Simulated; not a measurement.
# KHgCl3: results and run times by method

The system is a crystal of composition KHgCl3. A run at the HSE06 level (5 atoms, 2×2×2 k mesh) needed 9.5 s, on 4 threads of an Arm Neoverse V1. Every run below took under ten seconds.

Cell: 5 atoms, space group Pm-3m, edges of 5.266 Å, angles of 90°, 29.21 Å³ per atom. Single points with forces and stress, run with an electronic-structure code. Settings: plane waves to 420 eV with PAW; no spin polarisation. Each run used 4 threads of an Arm Neoverse V1.

| Method | k mesh | Gap (eV) | Pressure (GPa) | Wall time |
| --- | --- | --- | --- | --- |
| PBE | 4×4×4 | none | 1.2 | 0.99 s |
| HSE06 | 2×2×2 | 0.51 | 0.4 | 9.5 s |

No ratio is drawn from the two times, since the runs differ in settings.

The HSE06 run was launched with `dft run input.yaml --threads 4 --pin off --max-ram 4608MiB --backend cpu --events-out ev --progress --plain --runs-dir out`.

Times are wall-clock times, each measured once on a host shared with other jobs, which makes it rough. The program was a development build of December 2026, and later builds may differ in speed. Gaps are read on the k mesh, which can miss the band edges. The results hold for the settings shown, and need not be converged.
